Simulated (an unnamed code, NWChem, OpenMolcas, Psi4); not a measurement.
CH7BGe at 15 levels of theory: results, times and hardware

CH7BGe (SMILES C[BH][GeH3]) has 10 atoms, and is taken here as neutral and with spin multiplicity 1. A run at the CCSD(T)/def2-SVP level (95 basis functions) finished in 31 s in the unnamed code, on 1 thread of an Arm Neoverse V2.

Neighbour distances include: B–Ge 2.07 Å, B–C 1.55 Å, Ge–H 1.54 Å, C–H 1.09 to 1.11 Å. Single points, run with the unnamed code. Settings: def2-SVP (95 functions). Each run used 1 thread of an Arm Neoverse V2.

Method    Energy (hartree)  Correlation energy (hartree)  HOMO–LUMO gap (eV)  Wall time  Notes
PBE       −2143.39358       –                             3.94                6.9 s
revPBE    −2143.64476       –                             4.01                6.9 s
r²SCAN    −2143.77363       –                             4.55                15 s
HF        −2141.65717       –                             12.60               3.3 s
HSE06     −2143.47007       –                             5.33                8.4 s
PBE0      −2143.47479       –                             6.12                8.1 s
ωB97M-V   −2143.64950       –                             10.28               74 s
PBE-QIDH  −2143.10987       –                             –                   11 s       11 frozen orbitals
MP2       −2142.12428       −0.46711                      –                   3.9 s      11 frozen orbitals
RPA@PBE   −2142.41704       −0.79576                      –                   16 s       11 frozen orbitals
CCSD(T)   −2142.18080       −0.52363                      –                   31 s       11 frozen orbitals

On like hardware and at like settings, ωB97M-V took about 11 times as long as PBE, PBE-QIDH about 1.6 times and RPA@PBE about 2.3 times. No ratio to PBE is drawn for MP2 or CCSD(T), since the runs differ in settings. MP2 gives 89 % of the correlation energy of CCSD(T).

The geometry is the same as above. Single points, run with OpenMolcas 26.06. Settings: def2-SVP (95 functions). Each run used 1 thread of an AMD EPYC 7R43 (Zen 3).

Method   Energy (hartree)  Correlation energy (hartree)  HOMO–LUMO gap (eV)  Dipole (D)  Notes
PBE      −2143.39357       –                             3.94                1.43        also forces
r²SCAN   −2143.77351       –                             4.55                1.43        also forces
HF       −2141.65717       –                             12.60               1.37        also forces
B3LYP    −2143.88366       –                             5.73                1.41        also forces
B2PLYP   −2143.35742       –                             –                   –           11 frozen orbitals
MP2      −2142.12428       −0.46711                      –                   –           11 frozen orbitals
CCSD(T)  −2142.18080       −0.52363                      –                   –           11 frozen orbitals

MP2 gives 89 % of the correlation energy of CCSD(T).

The geometry is the same as above. Single points, computed with Psi4 1.11.

Method     Basis                    Energy (hartree)  Correlation energy (hartree)  HOMO–LUMO gap (eV)  Dipole (D)  Hardware                                             Notes
r²SCAN-D4  def2-SVP (95 functions)  −2143.77532       –                             4.55                1.43        1 thread, Intel Xeon Platinum 8259CL (Cascade Lake)  density fitting
HF         def2-SVP (95 functions)  −2141.65717       –                             12.60               1.37        1 thread, Intel Xeon Platinum 8259CL (Cascade Lake)  also forces
B3LYP      6-31G* (74 functions)    −2143.90520       –                             5.85                1.43        1 thread, Intel Xeon 6975P-C (Granite Rapids)        also forces
MP2        def2-SVP (95 functions)  −2142.12428       −0.46711                      –                   –           1 thread, Intel Xeon Platinum 8259CL (Cascade Lake)  11 frozen orbitals
CCSD       def2-SVP (95 functions)  −2142.16687       −0.50970                      –                   –           1 thread, Intel Xeon Platinum 8259CL (Cascade Lake)  11 frozen orbitals

MP2/def2-SVP gives 92 % of the correlation energy of CCSD/def2-SVP.

The geometry is the same as above. Single points, computed with NWChem 7.3.0. Settings: def2-SVP (95 functions). Each run used 1 thread of an AMD EPYC 9R45 (Zen 5).

Method   Energy (hartree)  Correlation energy (hartree)  HOMO–LUMO gap (eV)  Dipole (D)  Notes
PBE      −2143.39358       –                             –                   1.43        also forces
HF       −2141.65717       –                             12.60               1.37        also forces
PBE0     −2143.47479       –                             –                   –           also forces
MP2      −2142.12428       −0.46711                      –                   –           11 frozen orbitals; also forces
CCSD(T)  −2142.18080       −0.52363                      –                   –           11 frozen orbitals

MP2 gives 89 % of the correlation energy of CCSD(T).

The CCSD(T)/def2-SVP (unnamed code) run was launched with:
    dft run run.yaml --threads 1 --pin off --max-ram 3480MiB --events-out events.jsonl --progress --plain --runs-dir runs

Times are wall-clock times, each measured once on a shared host, where other jobs can slow it. The times of the unnamed code are those of a development build of December 2026. Unless noted, its times include a search for a lower state from other starts. The results hold for the settings shown, and need not be converged.
